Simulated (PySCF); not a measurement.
What PBE and CCSD(T) cost for LaCl2F

LaCl2F has 4 atoms, and is taken here as neutral and with spin multiplicity 1. A run at the CCSD(T)/def2-TZVPP level (171 basis functions) took 6.7 min in PySCF, on 2 threads of an Intel Xeon Platinum 8488C (Sapphire Rapids). Every run below took under ten minutes.

Neighbour distances: La–Cl 2.61 Å, La–F 2.12 Å. Single points, run with PySCF 2.14.0. Settings: def2-TZVPP (171 functions); density fitting; core potential. Each one ran with 2 threads of an Intel Xeon Platinum 8488C (Sapphire Rapids).

Method     Energy (hartree)  Correlation energy (hartree)  HOMO–LUMO gap (eV)  Dipole (D)  Wall time  Notes
PBE-D4     −1051.71688       –                             4.10                3.46        13 s
SVWN5      −1048.50196       –                             4.11                3.42        9.3 s
r²SCAN-D4  −1052.08209       –                             4.90                3.62        19 s
B3LYP-D4   −1052.21456       –                             5.54                3.61        9.3 s
PBE0-D4    −1051.76748       –                             6.14                3.62        10 s
ωB97M-V    −1052.01682       –                             9.57                3.73        45 s
B2PLYP     −1051.77133       –                             –                   –           8.4 s      11 frozen orbitals
MP2        −1050.80508       −0.86471                      –                   –           3.0 s      11 frozen orbitals
CCSD(T)    −1050.87155       −0.93117                      –                   –           6.7 min    11 frozen orbitals

With matching settings and hardware, ωB97M-V took about 3.5 times as long as PBE-D4, B2PLYP about 0.65 times and CCSD(T) about 31 times. A ratio under one can come from fewer iterations or a quieter host. No ratio to PBE-D4 is drawn for MP2, because of a very short run. MP2 gives 93 % of the correlation energy of CCSD(T).

The CCSD(T) run was launched with:
    python input.py

Times are wall-clock times, each measured once on a host shared with other jobs, which makes it rough. The results hold for the settings shown, and need not be converged.
